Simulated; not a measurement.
# How long does HSE06 take for Ga64CO95?

The system is a supercell of composition Ga64CO95. A run at the HSE06 level (160 atoms, 1×1×1 k mesh) finished in 43 s, on one NVIDIA H100 GPU and 4 threads of an AMD EPYC 7R13 (Zen 3), building on an earlier run. Every run below took under a minute.

Cell: 160 atoms, edges of 12.456, 12.333 and 11.754 Å, angles of 90°, 103.7° and 90°, 10.96 Å³ per atom. Single points with forces, computed with an electronic-structure code. Settings: no spin polarisation. Hardware for each run: one NVIDIA H100 GPU and 4 threads of an AMD EPYC 7R13 (Zen 3).
- PBE (plane waves to 420 eV with PAW (an earlier set); 2×2×2 shifted mesh; started from an earlier run; also populations and analysis of states): 36 s; gap 2.03 eV, largest force 0.040 eV/Å
- r²SCAN (plane waves to 500 eV with PAW (an earlier set); 1×1×1 mesh): 8.5 s; gap 1.95 eV, largest force 0.334 eV/Å
- HSE06 (plane waves to 420 eV with PAW (an earlier set); 1×1×1 mesh; started from an earlier run; also populations and analysis of states): 43 s; gap 2.86 eV, largest force 0.284 eV/Å

No ratio to PBE is drawn for r²SCAN or HSE06, since the runs differ in settings.

Times are wall-clock times, each measured once on a host shared with other jobs, which makes it rough. Other jobs may have used the GPU too. The times of the program are those of a development build of December 2026. Gaps lie between the cell's highest filled and lowest empty level on the k mesh. The results hold for the settings shown, and need not be converged.
